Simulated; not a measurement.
# What PBE and RPA@PBE cost for Zn2Se

Zn2Se has 3 atoms, and is taken here as neutral and with spin multiplicity 5, which need not be its ground state. A run at the RPA@PBE/def2-TZVP level (144 basis functions) finished in 2.3 s, on 4 threads of an Intel Xeon Platinum 8581C (Emerald Rapids), building on an earlier run. Every run below took under ten seconds.

Neighbour distances: Zn–Se 2.53 Å, Zn–Zn 2.94 Å. Single points, computed with an electronic-structure code. Settings: unrestricted; no search from other starts. Hardware for each run: 4 threads of an Intel Xeon Platinum 8581C (Emerald Rapids).

| Method | Basis | Energy (hartree) | Correlation energy (hartree) | Wall time | Notes |
| --- | --- | --- | --- | --- | --- |
| LDA | def2-TZVP (144 functions) | −5951.02078 | – | 0.85 s | started from an earlier run |
| PBE-D4 | def2-TZVP (144 functions) | −5959.34546 | – | 1.3 s | started from an earlier run |
| B97M-V | def2-TZVP (144 functions) | −5959.07081 | – | 5.5 s | started from an earlier run |
| r²SCAN-D4 | def2-TZVP (144 functions) | −5960.19970 | – | 3.2 s | started from an earlier run |
| HF | 6-31G (81 functions) | −5954.39849 | – | 1.1 s |  |
| PBE0-D4 | def2-TZVP (144 functions) | −5959.45975 | – | 3.0 s | started from an earlier run |
| r²SCAN0-D4 | def2-TZVP (144 functions) | −5960.12079 | – | 4.5 s | started from an earlier run |
| ωB97X-V | def2-TZVP (144 functions) | −5959.65579 | – | 7.5 s | started from an earlier run |
| RPA@PBE | def2-TZVP (144 functions) | −5956.66800 | −1.36570 | 2.3 s | 27 frozen orbitals; started from an earlier run |

No ratio to PBE-D4/def2-TZVP is drawn for the higher levels, because of a start from an earlier run.

The RPA@PBE/def2-TZVP run was launched with `dft run in.yaml --threads 4 --pin off --events-out ev --progress --plain --max-ram 3916MiB`.

Times are wall-clock times, each measured once on a host shared with other jobs, which makes it rough. The program was a development build of December 2026, and later builds may differ in speed. Results belong to these settings; their convergence is not shown here.
